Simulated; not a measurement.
# HfHCl3F: results and run times by method

HfHCl3F has 6 atoms, and is taken here as neutral and with spin multiplicity 2. A geometry optimisation at the B3LYP-D4/def2-SVP level (105 basis functions) needed 17 s, on 4 threads of an Arm Neoverse V2. Every run below took under a minute.

Neighbour distances at the start: Hf–Cl 2.35 Å, F–H 0.93 Å. No bond of normal length joins HfCl3 and HF, which come within 3.18 Å. Geometry optimisation, run with an electronic-structure code. Settings: def2-SVP (105 functions); unrestricted; core potential. B3LYP-D4 took 17 s on 4 threads of an Arm Neoverse V2. Result: energy −1528.82508 hartree, dipole 3.16 D.

Neighbour distances at the start: Hf–Cl 2.38 Å, F–H 0.91 Å. No bond of normal length joins HfCl3 and HF, which come within 3.18 Å. Geometry optimisation, run with an electronic-structure code. Settings: def2-SVP (105 functions); unrestricted; core potential. HF took 14 s on 2 threads of an Arm Neoverse V2. Result: energy −1525.72129 hartree, dipole 2.83 D.

The B3LYP-D4 run was launched with `dft run input.yaml --threads 4 --pin off --max-ram 5120MiB --backend cpu --events-out ev --progress --plain --runs-dir out`.

Each time is the wall time of a single run on a host shared with other jobs, which makes it rough. The program was a development build of December 2026, and later builds may differ in speed. Unless noted, its times include a search for a lower state from other starts. Results belong to these settings; their convergence is not shown here.
